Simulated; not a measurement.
Si47CO96: results and run times by method

The system is a supercell of composition Si47CO96. A run at the HSE06 level (144 atoms, 1×1×1 k mesh) needed 5.7 min, on 8 threads of an Intel Xeon Platinum 8259CL (Cascade Lake), building on an earlier run. Every run below took under ten minutes.

Cell: 144 atoms, edges of 11.362, 14.372 and 14.189 Å, angles of 90°, 90° and 108.4°, 15.27 Å³ per atom. Single points with forces, computed with an electronic-structure code. Settings: no spin polarisation. Hardware for each run: 8 threads of an Intel Xeon Platinum 8259CL (Cascade Lake).

Method  Basis                         k mesh         Gap (eV)  Largest force (eV/Å)  Wall time  Notes
PBE     PAW (an earlier set), 420 eV  2×2×2 shifted  5.70      0.024                 2.8 min    started from an earlier run; also populations and analysis of states
r²SCAN  PAW (an earlier set), 500 eV  1×1×1          6.06      0.300                 40 s
HSE06   PAW (an earlier set), 420 eV  1×1×1          7.24      0.528                 5.7 min    started from an earlier run; also populations and analysis of states

No ratio to PBE is drawn for r²SCAN or HSE06, since the runs differ in settings.

The HSE06 run was launched with:
    dft run input.yaml --threads 8 --pin off --max-ram 19783MiB --backend cpu --events-out ev --progress --plain --runs-dir out

Each time is the wall time of a single run on a host shared with other jobs, which makes it rough. The program was a development build of December 2026, and later builds may differ in speed. Gaps lie between the cell's highest filled and lowest empty level on the k mesh. Results belong to these settings; their convergence is not shown here.
